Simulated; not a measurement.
# What HF and r²SCAN cost for CH3BrClSi

CH3BrClSi (SMILES CCl.[Si]Br) has 7 atoms, and is taken here as neutral and with spin multiplicity 2. A run at the r²SCAN-D4/def2-SVP level (97 basis functions) took 3.0 s, on 2 threads of an Arm Neoverse V2. Every run below took under ten seconds.

Neighbour distances: Si–Br 2.38 Å, C–Cl 1.77 Å, C–H 1.09 Å. No bond of normal length joins CH3Cl and SiBr, which come within 2.98 Å. Single points, computed with an electronic-structure code. Settings: unrestricted. Hardware for each run: 2 threads of an Arm Neoverse V2.

| Method | Basis | Energy (hartree) | Wall time | Notes |
| --- | --- | --- | --- | --- |
| r²SCAN-D4 | def2-SVP (97 functions) | −3363.06283 | 3.0 s | no search from other starts |
| HF | STO-3G (44 functions) | −3323.96106 | 0.56 s |  |

No ratio is drawn from the two times, since the runs differ in settings.

The r²SCAN-D4/def2-SVP run was launched with `dft run input.yaml --threads 2 --pin off --max-ram 4350MiB --events-out events.jsonl --progress --plain --runs-dir runs`.

Times are wall-clock times, each measured once on a host shared with other jobs, which makes it rough. The times of the program are those of a development build of December 2026. Unless noted, its times include a search for a lower state from other starts. The results hold for the settings shown, and need not be converged.
